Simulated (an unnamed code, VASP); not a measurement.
# How long does HSE06 take for GeSb4Te7?

The system is a crystal of composition GeSb4Te7. A run at the HSE06 level (12 atoms, 6×6×2 k mesh) took 2.9 min in the unnamed code, on one NVIDIA H100 GPU and 2 threads of an AMD EPYC 7R13 (Zen 3).

Cell: 12 atoms, space group P-3m1, edges of 4.289, 4.289 and 24.638 Å, angles of 90°, 90° and 120°, 32.71 Å³ per atom. Single points with forces and stress, run with the unnamed code. Settings: no spin polarisation.
- PBE (plane waves to 420 eV with PAW; 7×7×2 mesh; also bands on a path, fields on a grid and band characters): 2.3 min on 4 threads of an Arm Neoverse V1; gap 0.41 eV, pressure 0.8 GPa, largest force 0.126 eV/Å
- r²SCAN (plane waves to 500 eV with PAW; 7×7×2 mesh; also bands on a path, fields on a grid and band characters): 3.3 min on 4 threads of an Arm Neoverse V1; gap 0.56 eV, pressure 0.0 GPa, largest force 0.043 eV/Å
- HSE06 (plane waves to 420 eV with PAW; 6×6×2 mesh): 2.9 min on one NVIDIA H100 GPU and 2 threads of an AMD EPYC 7R13 (Zen 3); gap 0.71 eV, pressure −0.9 GPa, largest force 0.206 eV/Å
- PBE0 (plane waves to 420 eV with PAW; 6×6×2 mesh; also fields on a grid): 2.6 min on one NVIDIA H100 GPU and 2 threads of an AMD EPYC 7R13 (Zen 3); gap 1.18 eV, pressure −0.8 GPa, largest force 0.235 eV/Å

No ratio to PBE is drawn for r²SCAN, HSE06 or PBE0, since the runs differ in hardware or settings.

The starting cell is the same as above. Relaxations of cell and atoms, run with VASP 6.6.1. Settings: no spin polarisation.
- PBE (plane waves to 500 eV with PAW (Ge_d, Sb, Te); 10×10×2 mesh): relaxed volume 33.02 Å³/atom, gap 0.34 eV
- r²SCAN (plane waves to 600 eV with PAW (Ge_d, Sb, Te); 9×9×2 mesh): relaxed volume 32.73 Å³/atom, gap 0.55 eV

The r²SCAN (VASP) run was launched with `mpirun -np 4 vasp_std > vasp.out`.

Times are wall-clock times, each measured once on a host shared with other jobs, which makes it rough. Other jobs may have used the GPU too. The times of the unnamed code are those of a development build of December 2026. Gaps are read on the k mesh, which can miss the band edges. The results hold for the settings shown, and need not be converged.
